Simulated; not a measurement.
GeS2 at 10 levels of theory: results, times and hardware

GeS2 has 3 atoms, and is taken here as neutral and with spin multiplicity 1. A run at the CCSD(T)/def2-TZVPP level (132 basis functions) took 2.2 s, on 4 threads of an Arm Neoverse V2, building on an earlier run.

Neighbour distances: Ge–S 1.99 Å. Single points, computed with an electronic-structure code. Settings: no search from other starts. Hardware for each run: 4 threads of an Arm Neoverse V2.

Method      Basis                       Energy (hartree)  Correlation energy (hartree)  HOMO–LUMO gap (eV)  Wall time  Notes
PBE-D4      def2-TZVP (122 functions)   −2872.81522       –                             3.65                0.75 s     started from an earlier run
r²SCAN-D4   def2-TZVP (122 functions)   −2873.39711       –                             4.09                2.1 s      started from an earlier run; also forces
HF          6-31G (53 functions)        −2870.01585       –                             10.83               0.25 s
B3LYP-D4    def2-TZVP (122 functions)   −2873.53982       –                             5.12                0.90 s     started from an earlier run
r²SCAN0-D4  def2-TZVP (122 functions)   −2873.36289       –                             5.90                2.1 s      started from an earlier run
r²SCANh-D4  def2-TZVP (122 functions)   −2873.38288       –                             4.81                2.1 s      started from an earlier run
B2PLYP      def2-TZVP (122 functions)   −2872.83945       –                             –                   1.6 s      19 frozen orbitals; started from an earlier run
MP2         def2-TZVP (122 functions)   −2871.05517       −0.56165                      –                   0.75 s     19 frozen orbitals; started from an earlier run
RPA@PBE     def2-TZVP (122 functions)   −2871.32767       −0.88962                      –                   1.1 s      19 frozen orbitals; started from an earlier run
CCSD(T)     def2-TZVPP (132 functions)  −2871.11108       −0.61749                      –                   2.2 s      19 frozen orbitals; started from an earlier run

No ratio to PBE-D4/def2-TZVP is drawn for the higher levels, because of different settings or a start from an earlier run.

The CCSD(T)/def2-TZVPP run was launched with:
    dft run in.yaml --threads 4 --pin off --events-out ev --progress --plain --max-ram 3916MiB

Each time is the wall time of a single run on a host shared with other jobs, which makes it rough. The times of the program are those of a development build of December 2026. Results belong to these settings; their convergence is not shown here.
